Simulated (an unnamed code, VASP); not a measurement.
# How long does r²SCAN take for Rb2NaYBr6?

The system is a crystal of composition Rb2NaYBr6. A run at the r²SCAN level (10 atoms, 4×4×4 k mesh) needed 10 min in VASP, with 1 MPI rank on an Intel Xeon 6975P-C (Granite Rapids).

Starting cell: 10 atoms, space group Fm-3m, edges of 8.073 Å, angles of 60°, 37.21 Å³ per atom. Relaxation of cell and atoms, computed with the unnamed code. Settings: plane waves to 420 eV with PAW; a 4×4×4 k mesh; no spin polarisation; PBE. Result: relaxed volume 37.11 Å³/atom, gap 4.10 eV.

Another cell: 10 atoms, space group Fm-3m, edges of 7.439 Å, angles of 60°, 29.11 Å³ per atom. Single point with forces, stress and fields on a grid, run with VASP 6.6.1. Settings: plane waves to 520 eV with PAW (Br, Na_pv, Rb_sv, Y_sv); a 4×4×4 k mesh; no spin polarisation. r²SCAN took 10 min with 1 MPI rank on an Intel Xeon 6975P-C (Granite Rapids). Result: gap 4.89 eV, pressure 8.3 GPa, largest force 1.698 eV/Å.

The forces show that the atoms are well away from equilibrium. The time of r²SCAN includes a first step with PBE, which took 2.7 min.

Each step of the r²SCAN run was launched with `mpirun -np 1 vasp_std > vasp.out`.

Each time is the wall time of a single run on a shared host, where other jobs can slow it. Gaps are read on the k mesh, which can miss the band edges. Results belong to these settings; their convergence is not shown here.
